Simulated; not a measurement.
# GeSi2N2H8: results and run times by method

GeSi2N2H8 (SMILES [SiH3][NH][Ge][NH][SiH3]) has 13 atoms, and is taken here as neutral and with spin multiplicity 3, which need not be its ground state. A run at the PBE0/def2-SVPD level (190 basis functions) took 20 s, on 2 threads of an Arm Neoverse V1. Every run below took under a minute.

Neighbour distances: Ge–N 1.84 to 1.86 Å, Si–N 1.74 Å, Si–H 1.49 to 1.50 Å, N–H 1.02 Å. Single point, computed with an electronic-structure code. Settings: def2-SVPD (190 functions); unrestricted. PBE0 took 20 s on 2 threads of an Arm Neoverse V1. Result: energy −2769.08818 hartree.

Another geometry was used too. Neighbour distances: Ge–N 1.84 to 1.86 Å, Si–N 1.73 Å, Si–H 1.47 Å, N–H 1.01 Å. Single point, run with an electronic-structure code. Settings: def2-SVP (136 functions); unrestricted; no search from other starts. r²SCAN-D4 took 7.5 s on 2 threads of an Arm Neoverse V1. Result: energy −2769.58818 hartree.

The PBE0/def2-SVPD run was launched with `dft run input.yaml --threads 2 --pin off --max-ram 6090MiB --events-out events.jsonl --progress --plain --runs-dir runs`.

Times are wall-clock times, each measured once on a host shared with other jobs, which makes it rough. The program was a development build of December 2026, and later builds may differ in speed. Unless noted, its times include a search for a lower state from other starts. Results belong to these settings; their convergence is not shown here.
